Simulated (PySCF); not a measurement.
# How long does PBE0 take for C7H12?

C7H12 (SMILES C=CC(C)C1CC1) has 19 atoms, and is taken here as neutral and with spin multiplicity 1. An NMR calculation at the PBE0/pcSseg-1 level (179 basis functions) needed 23 s in PySCF, on 1 thread of an Arm Neoverse V1. Every run below took under a minute.

Neighbour distances: C–C 1.32 to 1.53 Å, C–H 1.08 to 1.09 Å. NMR calculations, run with PySCF 2.14.0 (with in-house routines). Settings: density fitting. Hardware for each run: 1 thread of an Arm Neoverse V1.
- BLYP (6-31G, 87 functions): 16 s; mean C shielding 141.8 ppm, mean H shielding 31.00 ppm, HOMO–LUMO gap 5.87 eV
- PBE0 (pcSseg-1, 179 functions; also field gradients): 23 s; mean C shielding 132.4 ppm, mean H shielding 29.84 ppm, HOMO–LUMO gap 7.93 eV

No ratio is drawn from the two times, since the runs differ in settings.

Times are wall-clock times, each measured once on a shared host, where other jobs can slow it. Results belong to these settings; their convergence is not shown here.
